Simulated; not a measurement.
# GeSiH3OCl: results and run times by method

GeSiH3OCl has 7 atoms, and is taken here with a charge of −1 and with spin multiplicity 2. A run at the CCSD(T)/def2-SVP level (97 basis functions) finished in 33 s, on 1 thread of an Arm Neoverse V2. Every run below took under a minute.

Neighbour distances: Ge–Cl 2.36 Å, Ge–O 1.89 Å, Si–O 1.63 Å, Si–H 1.51 Å. Single points, computed with an electronic-structure code. Settings: def2-SVP (97 functions); unrestricted. Each run used 1 thread of an Arm Neoverse V2.

| Method | Energy (hartree) | Correlation energy (hartree) | Wall time | Notes |
| --- | --- | --- | --- | --- |
| PBE | −2902.55738 | – | 3.6 s |  |
| HF | −2899.97525 | – | 2.4 s |  |
| B3LYP | −2903.37962 | – | 5.4 s |  |
| ωB97M-V | −2903.11576 | – | 23 s |  |
| MP2 | −2900.59719 | −0.62194 | 2.5 s | 20 frozen orbitals |
| CCSD(T) | −2900.64760 | −0.67234 | 33 s | 20 frozen orbitals |

No ratio to PBE is drawn for the higher levels, because of different settings or searches for a lower state. MP2 gives 93 % of the correlation energy of CCSD(T).

The CCSD(T) run was launched with `dft run input.yaml --threads 1 --pin off --max-ram 3480MiB --events-out events.jsonl --progress --plain --runs-dir runs`.

Times are wall-clock times, each measured once on a host shared with other jobs, which makes it rough. The times of the program are those of a development build of December 2026. Unless noted, its times include a search for a lower state from other starts. The results hold for the settings shown, and need not be converged.
